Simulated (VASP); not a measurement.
# Timings for CaSi24C23: PBE and r²SCAN

The system is a supercell of composition CaSi24C23 with a charge of −2 per cell. A run at the r²SCAN level (48 atoms, 4×4×2 k mesh) needed 4.7 min in VASP, on one NVIDIA H100 GPU and 4 MPI ranks on an AMD EPYC 7R13 (Zen 3).

Cell: 48 atoms, edges of 6.190, 6.190 and 15.170 Å, angles of 90°, 90° and 120°, 10.49 Å³ per atom. Single points with forces and stress, computed with VASP 6.6.1. Settings: a 4×4×2 k mesh; no spin polarisation.

| Method | Basis | Gap (eV) | Largest force (eV/Å) | Wall time | Hardware | Notes |
| --- | --- | --- | --- | --- | --- | --- |
| PBE | PAW (C, Ca_sv, Si), 520 eV | none | 0.057 | 15 min | 1 MPI rank, Intel Xeon (Emerald Rapids) | also fields on a grid |
| r²SCAN | PAW (C, Ca_sv, Si), 580 eV | none | 0.199 | 4.7 min | 1 × NVIDIA H100 + 4 MPI ranks, AMD EPYC 7R13 (Zen 3) | also field gradients |

No ratio is drawn from the two times, since the runs differ in hardware and settings. The time of r²SCAN includes a first step with PBE, which took 91 s.

Each step of the r²SCAN run was launched with `mpirun -np 4 vasp_std > vasp.out`.

Each time is the wall time of a single run on a host shared with other jobs, which makes it rough. Other jobs may have used the GPU too. The results hold for the settings shown, and need not be converged.
